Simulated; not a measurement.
# Timings for As6: PBE, PBE-QIDH and more

As6 has 6 atoms, and is taken here as neutral and with spin multiplicity 3, which need not be its ground state. A run at the PBE-QIDH/def2-TZVP level (288 basis functions) took 35 s, on 4 threads of an Intel Xeon 6975P-C (Granite Rapids), building on an earlier run.

Neighbour distances: As–As 2.43 to 2.60 Å. Single points, computed with an electronic-structure code. Settings: unrestricted; no search from other starts. Each one ran with 4 threads of an Intel Xeon 6975P-C (Granite Rapids).

| Method | Basis | Energy (hartree) | Wall time | Notes |
| --- | --- | --- | --- | --- |
| PBE-D4 | def2-TZVP (288 functions) | −13413.40089 | 8.0 s | started from an earlier run |
| r²SCAN-D4 | def2-TZVP (288 functions) | −13415.32524 | 16 s | started from an earlier run |
| HF | STO-3G (108 functions) | −13255.85851 | 3.0 s |  |
| LC-ωPBE | def2-TZVP (288 functions) | −13413.48207 | 24 s | started from an earlier run |
| PBE0-D4 | def2-TZVP (288 functions) | −13413.76226 | 22 s | started from an earlier run |
| PBE-QIDH | def2-TZVP (288 functions) | −13411.79762 | 35 s | 54 frozen orbitals; started from an earlier run |

No ratio to PBE-D4/def2-TZVP is drawn for the higher levels, because of a start from an earlier run.

The PBE-QIDH/def2-TZVP run was launched with `dft run in.yaml --threads 4 --pin off --events-out ev --progress --plain --max-ram 8704MiB`.

Each time is the wall time of a single run on a host shared with other jobs, which makes it rough. The program was a development build of December 2026, and later builds may differ in speed. Results belong to these settings; their convergence is not shown here.
